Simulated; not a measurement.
Timings for CH7NOSi3: r²SCAN, CCSD(T) and more

CH7NOSi3 (SMILES N#C[SiH2][SiH2][SiH2]O) has 13 atoms, and is taken here as neutral and with spin multiplicity 1. A run at the CCSD(T)/def2-SVP level (131 basis functions) took 7.5 s, on 2 threads of an Intel Xeon 6975P-C (Granite Rapids).

Neighbour distances include: Si–Si 2.35 to 2.37 Å, Si–O 1.67 Å, Si–C 1.87 Å, C–N 1.16 Å. Single points, computed with an electronic-structure code. Each one ran with 2 threads of an Intel Xeon 6975P-C (Granite Rapids).

Method   Basis                       Energy (hartree)  Correlation energy (hartree)  Wall time  Notes
MP2      def2-TZVPP (317 functions)  −1039.14803       −0.94629                      8.7 s      18 frozen orbitals
CCSD(T)  def2-SVP (131 functions)    −1038.53212       −0.85066                      7.5 s      18 frozen orbitals

No cost ratio is given, since the runs differ in settings.

Another geometry was used too. Neighbour distances include: Si–Si 2.32 to 2.33 Å, Si–O 1.62 Å, Si–C 1.87 Å, C–N 1.15 Å. Single point, run with an electronic-structure code. Settings: def2-SVP (131 functions); no search from other starts. r²SCAN-D4 took 1.4 s on 2 threads of an Intel Xeon 6975P-C (Granite Rapids). Result: energy −1040.20846 hartree, HOMO–LUMO gap 5.59 eV.

The CCSD(T)/def2-SVP run was launched with:
    dft run input.yaml --threads 2 --pin off --max-ram 5220MiB --events-out events.jsonl --progress --plain --runs-dir runs

Each time is the wall time of a single run on a shared host, where other jobs can slow it. The times of the program are those of a development build of December 2026. Unless noted, its times include a search for a lower state from other starts. Results belong to these settings; their convergence is not shown here.
